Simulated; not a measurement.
# CaTlH3 at 2 levels of theory: results, times and hardware

The system is a crystal of composition CaTlH3. A relaxation of cell and atoms at the r²SCAN+rVV10 level (10 atoms, 6×6×6 k mesh) finished in 70 s, on 4 threads of an Arm Neoverse V1.

Starting cell: 10 atoms, space group R-3m, edges of 6.014 Å, angles of 61.2°, 15.81 Å³ per atom. Relaxation of cell and atoms, computed with an electronic-structure code. Settings: plane waves to 500 eV with PAW; a 6×6×6 k mesh; no spin polarisation. r²SCAN+rVV10 took 70 s on 4 threads of an Arm Neoverse V1. Result: relaxed volume 16.29 Å³/atom, gap 0.61 eV.

Starting cell: 10 atoms, space group R-3, edges of 6.752 Å, angles of 53°, 18.22 Å³ per atom. Relaxation of cell and atoms, computed with an electronic-structure code. Settings: plane waves to 420 eV with PAW; a 4×4×4 k mesh; no spin polarisation. PBEsol took 28 s on 4 threads of an Arm Neoverse V1. Result: relaxed volume 15.81 Å³/atom, gap 0.06 eV.

The r²SCAN+rVV10 run was launched with `dft run input.yaml --threads 4 --pin off --max-ram 4608MiB --backend cpu --events-out ev --progress --plain --runs-dir out`.

Times are wall-clock times, each measured once on a shared host, where other jobs can slow it. The times of the program are those of a development build of December 2026. Gaps are read on the k mesh, which can miss the band edges. Results belong to these settings; their convergence is not shown here.
